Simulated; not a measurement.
# C2HF5 at 2 levels of theory: results, times and hardware

C2HF5 (SMILES F.FC(F)=C(F)F) has 8 atoms, and is taken here as neutral and with spin multiplicity 1. A run at the r²SCAN-D4/def2-SVP level (103 basis functions) finished in 2.3 s, on 2 threads of an Intel Xeon Platinum 8259CL (Cascade Lake).

Neighbour distances: C–F 1.32 Å, C–C 1.33 Å, F–H 0.93 Å. No bond of normal length joins C2F4 and HF, which come within 2.93 Å. Single points, computed with an electronic-structure code. Each run used 2 threads of an Intel Xeon Platinum 8259CL (Cascade Lake).

| Method | Basis | Energy (hartree) | Wall time | Notes |
| --- | --- | --- | --- | --- |
| r²SCAN-D4 | def2-SVP (103 functions) | −575.25794 | 2.3 s | no search from other starts |
| HF | STO-3G (36 functions) | −565.47415 | 0.34 s |  |

No cost ratio is given, since the runs differ in settings.

The r²SCAN-D4/def2-SVP run was launched with `dft run input.yaml --threads 2 --pin off --max-ram 4350MiB --events-out events.jsonl --progress --plain --runs-dir runs`.

Times are wall-clock times, each measured once on a host shared with other jobs, which makes it rough. The times of the program are those of a development build of December 2026. Unless noted, its times include a search for a lower state from other starts. Results belong to these settings; their convergence is not shown here.
